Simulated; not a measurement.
# What PBE and CCSD(T) cost for BSiH2O

BSiH2O has 5 atoms, and is taken here as neutral and with spin multiplicity 2. A run at the CCSD(T)/def2-TZVPP level (132 basis functions) took 22 s, on 2 threads of an Intel Xeon Platinum 8259CL (Cascade Lake). Every run below took under a minute.

Neighbour distances include: Si–O 1.79 Å, B–Si 1.94 Å, B–O 1.33 Å, Si–H 1.50 Å. Single points, computed with an electronic-structure code. Settings: def2-TZVPP (132 functions); unrestricted. Each one ran with 2 threads of an Intel Xeon Platinum 8259CL (Cascade Lake).
- PBE-D4: 1.6 s; energy −390.51890 hartree
- r²SCAN-D4: 3.3 s; energy −390.70526 hartree
- B3LYP-D4: 2.4 s; energy −390.81422 hartree
- PBE0-D4: 2.1 s; energy −390.54589 hartree
- ωB97M-V: 6.5 s; energy −390.72677 hartree
- CCSD(T) (7 frozen orbitals): 22 s; energy −390.13446 hartree, correlation energy −0.46845 hartree

No ratio to PBE-D4 is drawn for the higher levels, because of different settings or searches for a lower state.

The CCSD(T) run was launched with `dft run in.yaml --threads 2 --pin off --events-out ev --progress --plain --max-ram 4352MiB`.

Times are wall-clock times, each measured once on a host shared with other jobs, which makes it rough. The times of the program are those of a development build of December 2026. Unless noted, its times include a search for a lower state from other starts. The results hold for the settings shown, and need not be converged.
